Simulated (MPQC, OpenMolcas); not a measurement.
# BPH2O: results and run times by method

BPH2O (SMILES B1OP1) has 5 atoms, and is taken here as neutral and with spin multiplicity 1. A run at the MP2/pcseg-2 level (122 basis functions) needed 15 s in OpenMolcas, on 1 thread of an Intel Xeon 6975P-C (Granite Rapids).

Neighbour distances include: P–O 1.76 Å, B–P 1.85 Å, B–O 1.32 Å, P–H 1.41 Å. Single points, run with OpenMolcas 26.06. Each run used 1 thread of an Intel Xeon 6975P-C (Granite Rapids).

| Method | Basis | Energy (hartree) | Correlation energy (hartree) | HOMO–LUMO gap (eV) | Dipole (D) | Wall time | Notes |
| --- | --- | --- | --- | --- | --- | --- | --- |
| r²SCAN | def2-SVP (56 functions) | −442.35581 | – | 5.02 | 1.31 | 13 s | also forces |
| HF | def2-SVP (56 functions) | −441.25288 | – | 13.21 | 1.76 | 2.4 s | also forces |
| B3LYP | 6-31G* (53 functions) | −442.62369 | – | 6.19 | 1.33 | 9.9 s | Cartesian functions; also forces |
| PBE0 | def2-SVP (56 functions) | −442.19109 | – | 6.74 | 1.33 | 9.6 s | also forces |
| MP2 | pcseg-2 (122 functions) | −441.95882 | −0.46787 | – | – | 15 s | 7 frozen orbitals |

With matching settings and hardware, PBE0/def2-SVP took about 0.76 times as long as r²SCAN/def2-SVP. A ratio under one can come from fewer iterations or a quieter host. No ratio to r²SCAN/def2-SVP is drawn for B3LYP/6-31G* or MP2/pcseg-2, since the runs differ in settings.

The geometry is the same as above. Single points, computed with MPQC 2.3.1. Settings: started from an earlier run.

| Method | Basis | Energy (hartree) | HOMO–LUMO gap (eV) | Wall time | Hardware | Notes |
| --- | --- | --- | --- | --- | --- | --- |
| PBE | 6-31G* (50 functions) | −442.31870 | 4.47 | 46 s | 1 thread, Intel Xeon at 2.5 GHz (Skylake/Cascade Lake) |  |
| PBE0 | def2-SVP (56 functions) | −442.19108 | 6.74 | 22 s | 1 thread, Arm Neoverse V2 | also forces |

No cost ratio is given, since the runs differ in hardware and settings.

The MP2/pcseg-2 run was launched with `pymolcas test.inp > test.log`.

Each time is the wall time of a single run on a shared host, where other jobs can slow it. Results belong to these settings; their convergence is not shown here.
